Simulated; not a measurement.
# C6H8CuN3: results and run times by method

C6H8CuN3 has 18 atoms, and is taken here as neutral and with spin multiplicity 1. A run at the CCSD(T)/def2-TZVPP level (455 basis functions) finished in 83 s, on one NVIDIA H100 GPU and 2 threads of an AMD EPYC 7R13 (Zen 3), building on an earlier run. Every run below took under five minutes.

Neighbour distances: Cu–C 1.86 to 1.90 Å, C–N 1.18 to 1.45 Å, C–C 1.37 Å, C–H 1.09 to 1.11 Å. Single points, computed with an electronic-structure code. Settings: no search from other starts; started from an earlier run. Each run used one NVIDIA H100 GPU and 2 threads of an AMD EPYC 7R13 (Zen 3).

| Method | Basis | Energy (hartree) | Correlation energy (hartree) | HOMO–LUMO gap (eV) | Dipole (D) | Wall time | Notes |
| --- | --- | --- | --- | --- | --- | --- | --- |
| PBE-D4 | def2-TZVP (372 functions) | −2037.68990 | – | 3.60 | – | 8.5 s |  |
| r²SCAN-D4 | def2-TZVP (372 functions) | −2038.16781 | – | 3.83 | – | 6.5 s |  |
| HF | def2-TZVP (372 functions) | −2034.28171 | – | 12.14 | – | 6.5 s |  |
| PBE0-D4 | def2-TZVP (372 functions) | −2037.69502 | – | 5.89 | 12.91 | 8.5 s | also forces |
| PBE-QIDH | def2-TZVP (372 functions) | −2037.32811 | – | – | – | 8.0 s | 18 frozen orbitals |
| MP2 | def2-TZVP (372 functions) | −2036.29592 | −2.01419 | – | – | 5.5 s | 18 frozen orbitals |
| RPA@PBE | def2-TZVP (372 functions) | −2037.12437 | −2.97996 | – | – | 6.5 s | 18 frozen orbitals |
| CCSD(T) | def2-TZVPP (455 functions) | −2036.45121 | −2.16615 | – | – | 83 s | 18 frozen orbitals |

No ratio to PBE-D4/def2-TZVP is drawn for the higher levels, because of different settings or a start from an earlier run.

The CCSD(T)/def2-TZVPP run was launched with `dft run in.yaml --threads 2 --pin off --events-out ev --progress --plain --max-ram 32768MiB --backend cuda --devices 0, --max-vram 18GiB`.

Times are wall-clock times, each measured once on a host shared with other jobs, which makes it rough. Other jobs may have used the GPU too. The program was a development build of December 2026, and later builds may differ in speed. The results hold for the settings shown, and need not be converged.
